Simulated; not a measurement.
# SiHSO: results and run times by method

SiHSO (SMILES O=[Si]=[SH+]) has 4 atoms, and is taken here with a charge of +1 and with spin multiplicity 1. A run at the CCSD(T)/def2-TZVPP level (129 basis functions) finished in 4.5 s, on 1 thread of an Intel Xeon 6975P-C (Granite Rapids). Every run below took under ten seconds.

Neighbour distances: Si–S 2.05 Å, Si–O 1.48 Å, S–H 1.36 Å. Single points, computed with an electronic-structure code. Each one ran with 1 thread of an Intel Xeon 6975P-C (Granite Rapids).
- r²SCAN-D4 (def2-SVP, 55 functions; no search from other starts): 0.60 s; energy −762.81335 hartree, HOMO–LUMO gap 4.14 eV
- HF (STO-3G, 24 functions): 0.10 s; energy −752.93884 hartree

No ratio is drawn from the two times, since the runs differ in settings.

Another geometry was used too. Neighbour distances: Si–S 2.03 Å, Si–O 1.50 Å, S–H 1.37 Å. Single point, run with an electronic-structure code. Settings: def2-TZVPP (129 functions). CCSD(T) (11 frozen orbitals) took 4.5 s on 1 thread of an Intel Xeon 6975P-C (Granite Rapids). Result: energy −762.20178 hartree, correlation energy −0.55225 hartree.

The CCSD(T)/def2-TZVPP run was launched with `dft run input.yaml --threads 1 --pin off --max-ram 2610MiB --events-out events.jsonl --progress --plain --runs-dir runs`.

Each time is the wall time of a single run on a host shared with other jobs, which makes it rough. The times of the program are those of a development build of December 2026. Unless noted, its times include a search for a lower state from other starts. Results belong to these settings; their convergence is not shown here.
